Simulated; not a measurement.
CH2BO at 2 levels of theory: results, times and hardware

CH2BO (SMILES B[C+]=O) has 5 atoms, and is taken here with a charge of +1 and with spin multiplicity 3, which need not be its ground state. A run at the PBE0/def2-TZVPD level (132 basis functions) needed 7.5 s, on 1 thread of an AMD EPYC (Zen 3). Every run below took under ten seconds.

Neighbour distances: C–O 1.11 Å, B–C 1.62 Å, B–H 1.20 Å. Single point, run with an electronic-structure code. Settings: def2-TZVPD (132 functions); unrestricted. PBE0 took 7.5 s on 1 thread of an AMD EPYC (Zen 3). Result: energy −138.74134 hartree.

Another geometry was used too. Neighbour distances: C–O 1.11 Å, B–C 1.52 Å, B–H 1.17 Å. Single point, computed with an electronic-structure code. Settings: def2-SVP (52 functions); unrestricted; no search from other starts. r²SCAN-D4 took 3.9 s on 1 thread of an AMD EPYC (Zen 3). Result: energy −138.68197 hartree.

The PBE0/def2-TZVPD run was launched with:
    dft run input.yaml --threads 1 --pin off --max-ram 2610MiB --events-out events.jsonl --progress --plain --runs-dir runs

Times are wall-clock times, each measured once on a host shared with other jobs, which makes it rough. The program was a development build of December 2026, and later builds may differ in speed. Unless noted, its times include a search for a lower state from other starts. The results hold for the settings shown, and need not be converged.
